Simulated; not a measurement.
# What PBE and PBE-QIDH cost for Ti2Si2

Ti2Si2 has 4 atoms, and is taken here as neutral and with spin multiplicity 5, which need not be its ground state. A run at the PBE-QIDH/def2-TZVP level (164 basis functions) finished in 26 s, on 4 threads of an Arm Neoverse V2, building on an earlier run.

Neighbour distances: Ti–Ti 2.25 Å, Ti–Si 2.47 Å, Si–Si 2.37 Å. Single points, run with an electronic-structure code. Settings: unrestricted; no search from other starts. Each one ran with 4 threads of an Arm Neoverse V2.
- PBE-D4 (def2-TZVP, 164 functions; started from an earlier run): 4.3 s; energy −2277.11844 hartree
- r²SCAN-D4 (def2-TZVP, 164 functions; started from an earlier run): 13 s; energy −2277.71176 hartree
- HF (STO-3G, 54 functions): 0.70 s; energy −2250.43362 hartree
- CAM-B3LYP-D4 (def2-TZVP, 164 functions; started from an earlier run): 21 s; energy −2277.82471 hartree
- PBE0-D4 (def2-TZVP, 164 functions; started from an earlier run): 8.0 s; energy −2277.16145 hartree
- PBE-QIDH (def2-TZVP, 164 functions; 20 frozen orbitals; started from an earlier run): 26 s; energy −2276.67409 hartree

No ratio to PBE-D4/def2-TZVP is drawn for the higher levels, because of a start from an earlier run. ⟨S²⟩ of the unrestricted determinant reaches 6.57, against 6.00 for a pure spin state.

The PBE-QIDH/def2-TZVP run was launched with `dft run in.yaml --threads 4 --pin off --events-out ev --progress --plain --max-ram 4787MiB`.

Each time is the wall time of a single run on a shared host, where other jobs can slow it. The times of the program are those of a development build of December 2026. Results belong to these settings; their convergence is not shown here.
